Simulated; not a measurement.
# Ca5Cd3F16: results and run times by method

The system is a periodic cell of composition Ca5Cd3F16. A run at the HSE06 level (96 atoms, 1×1×1 k mesh) took 53 s, on one NVIDIA H100 GPU and 4 threads of an AMD EPYC 7R13 (Zen 3). Every run below took under a minute.

Cell: 96 atoms, space group P1, edges of 10.817 Å, angles of 90°, 13.18 Å³ per atom. Single point with forces, populations and analysis of states, run with an electronic-structure code. Settings: plane waves to 420 eV with PAW; a 1×1×1 k mesh; no spin polarisation. HSE06 took 53 s on one NVIDIA H100 GPU and 4 threads of an AMD EPYC 7R13 (Zen 3). Result: gap 6.89 eV, largest force 0.031 eV/Å.

Starting cell: 96 atoms, space group P1, edges of 10.814 Å, angles of 90°, 13.17 Å³ per atom. Relaxation of the atoms and part of the cell, run with an electronic-structure code. Further output: populations. Settings: plane waves to 420 eV with PAW; a 1×1×1 shifted k mesh; no spin polarisation; symmetry off. PBEsol took 11 s on one NVIDIA H100 GPU and 4 threads of an AMD EPYC 7R13 (Zen 3). Result: relaxed volume 13.18 Å³/atom, gap 5.00 eV.

The HSE06 run was launched with `dft run in.yaml --threads 4 --pin off --max-ram 38950MiB --runs-dir r --events-out ev --progress --plain --backend cuda --devices 0, --max-vram 37GiB`.

Times are wall-clock times, each measured once on a shared host, where other jobs can slow it. Other jobs may have used the GPU too. The times of the program are those of a development build of December 2026. Gaps are read on the k mesh, which can miss the band edges. The results hold for the settings shown, and need not be converged.
